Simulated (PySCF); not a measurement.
# What LDA and PBE0 cost for C7H7ClO

C7H7ClO (SMILES COC1=CC=CC1=CCl) has 16 atoms, and is taken here as neutral and with spin multiplicity 1. An NMR calculation at the PBE0/pcSseg-1 level (195 basis functions) finished in 33 s in PySCF, on 1 thread of an Arm Neoverse V1.

Neighbour distances: C–Cl 1.70 Å, C–O 1.35 to 1.41 Å, C–C 1.34 to 1.47 Å, C–H 1.07 to 1.09 Å. NMR calculations with field gradients and a triplet excitation, run with PySCF 2.14.0 (with in-house routines). Settings: pcSseg-1 (195 functions); density fitting. Each one ran with 1 thread of an Arm Neoverse V1.
- LDA: 39 s; mean C shielding 55.0 ppm, mean H shielding 26.11 ppm, HOMO–LUMO gap 2.03 eV
- PBE0: 33 s; mean C shielding 62.3 ppm, mean H shielding 26.60 ppm, HOMO–LUMO gap 3.91 eV

No ratio is drawn from the two times, since the runs differ in settings.

Each time is the wall time of a single run on a shared host, where other jobs can slow it. The results hold for the settings shown, and need not be converged.
